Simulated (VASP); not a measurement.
# RuAlN at 2 levels of theory: results, times and hardware

The system is a crystal of composition RuAlN. A run at the r²SCAN level (3 atoms, 12×12×8 k mesh) finished in 3.3 min in VASP, with 1 MPI rank on an AMD EPYC (Zen 5).

Cell: 3 atoms, space group P4/mmm, edges of 2.773, 2.773 and 4.244 Å, angles of 90°, 10.88 Å³ per atom. Single points with forces and stress, computed with VASP 6.6.1. Settings: a 12×12×8 k mesh; no spin polarisation.
- PBE (plane waves to 600 eV with PAW (Al, N, Ru_pv); also fields on a grid): 43 s with 1 MPI rank on an Intel Xeon; no gap, pressure −0.2 GPa
- r²SCAN (plane waves to 660 eV with PAW (Al, N, Ru_pv)): 3.3 min with 1 MPI rank on an AMD EPYC (Zen 5); no gap, pressure −4.6 GPa

No ratio is drawn from the two times, since the runs differ in hardware and settings. The time of r²SCAN includes a first step with PBE, which took 53 s.

Each step of the r²SCAN run was launched with `mpirun -np 1 vasp_std > vasp.out`.

Each time is the wall time of a single run on a host shared with other jobs, which makes it rough. Results belong to these settings; their convergence is not shown here.
